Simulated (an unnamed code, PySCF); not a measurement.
# Timings for C5H2ClN: r²SCAN and more

C5H2ClN (SMILES C=C1C(Cl)=C1C#N) has 9 atoms, and is taken here as neutral and with spin multiplicity 1.

Neighbour distances: C–Cl 1.67 Å, C–N 1.15 Å, C–C 1.31 to 1.48 Å, C–H 1.08 Å. Single points, computed with the unnamed code. Each one ran with 2 threads of an Intel Xeon Platinum 8175M (Skylake).
- r²SCAN-D4 (def2-SVP, 112 functions; no search from other starts): 3.3 s; energy −706.04270 hartree
- HF (STO-3G, 41 functions): 0.42 s; energy −696.30304 hartree

No cost ratio is given, since the runs differ in settings.

Neighbour distances: C–Cl 1.67 Å, C–N 1.15 Å, C–C 1.31 to 1.48 Å, C–H 1.08 Å. TDDFT calculation with polarisability and fields on a grid, run with PySCF 2.14.0 (with in-house routines). Settings: def2-SVPD (163 functions); density fitting; PBE0 (6 singlets and 2 triplets). Result: lowest singlet excitation 3.62 eV, HOMO–LUMO gap 4.44 eV.

The r²SCAN-D4/def2-SVP run was launched with `dft run input.yaml --threads 2 --pin off --max-ram 4350MiB --events-out events.jsonl --progress --plain --runs-dir runs`.

Times are wall-clock times, each measured once on a host shared with other jobs, which makes it rough. The times of the unnamed code are those of a development build of December 2026. Unless noted, its times include a search for a lower state from other starts. Results belong to these settings; their convergence is not shown here.
